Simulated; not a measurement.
How long does CCSD(T) take for CH4CuSe?

CH4CuSe (SMILES C[SeH+][Cu]) has 7 atoms, and is taken here with a charge of +1 and with spin multiplicity 1. A run at the CCSD(T)/def2-TZVP level (148 basis functions) needed 66 s, on 2 threads of an Arm Neoverse V1. Every run below took under five minutes.

Neighbour distances: Cu–Se 2.17 Å, C–Se 1.99 Å, Se–H 1.49 Å, C–H 1.09 Å. Single points, run with an electronic-structure code. Each run used 2 threads of an Arm Neoverse V1.

Method   Basis                       Energy (hartree)  Correlation energy (hartree)  HOMO–LUMO gap (eV)  Wall time  Notes
PBE0     def2-TZVPD (178 functions)  −4081.78347       –                             5.57                7.2 s      also forces
CCSD(T)  def2-TZVP (148 functions)   −4079.84369       −1.06789                      –                   66 s       15 frozen orbitals

No ratio is drawn from the two times, since the runs differ in settings.

Another geometry was used too. Neighbour distances: Cu–Se 2.37 Å, C–Se 1.96 Å, Se–H 1.45 Å, C–H 1.09 Å. Single point, run with an electronic-structure code. Settings: def2-SVP (97 functions); no search from other starts. r²SCAN-D4 took 2.8 s on 2 threads of an Arm Neoverse V1. Result: energy −4081.73225 hartree.

The CCSD(T)/def2-TZVP run was launched with:
    dft run input.yaml --threads 2 --pin off --max-ram 4350MiB --events-out events.jsonl --progress --plain --runs-dir runs

Each time is the wall time of a single run on a host shared with other jobs, which makes it rough. The program was a development build of December 2026, and later builds may differ in speed. Unless noted, its times include a search for a lower state from other starts. The results hold for the settings shown, and need not be converged.
